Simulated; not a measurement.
# How long does PBE0 take for C2HLiP?

C2HLiP (SMILES [Li][C]1=[P+]=C1) has 5 atoms, and is taken here with a charge of +1 and with spin multiplicity 3, which need not be its ground state. A run at the PBE0/def2-TZVPD level (143 basis functions) finished in 15 s, on 1 thread of an Intel Xeon Platinum 8259CL (Cascade Lake). Every run below took under a minute.

Neighbour distances: C–P 1.70 to 1.80 Å, C–C 1.37 Å, Li–C 2.02 Å, C–H 1.09 Å. Single point, computed with an electronic-structure code. Settings: def2-TZVPD (143 functions); unrestricted. PBE0 took 15 s on 1 thread of an Intel Xeon Platinum 8259CL (Cascade Lake). Result: energy −425.08554 hartree.

Another geometry was used too. Neighbour distances: C–P 1.72 to 1.79 Å, C–C 1.36 Å, Li–C 2.00 Å, C–H 1.07 Å. Single point, run with an electronic-structure code. Settings: def2-SVP (60 functions); unrestricted; no search from other starts. r²SCAN-D4 took 4.8 s on 1 thread of an AMD EPYC 7R43 (Zen 3). Result: energy −425.04533 hartree.

The PBE0/def2-TZVPD run was launched with `dft run input.yaml --threads 1 --pin off --max-ram 2610MiB --events-out events.jsonl --progress --plain --runs-dir runs`.

Times are wall-clock times, each measured once on a host shared with other jobs, which makes it rough. The program was a development build of December 2026, and later builds may differ in speed. Unless noted, its times include a search for a lower state from other starts. Results belong to these settings; their convergence is not shown here.
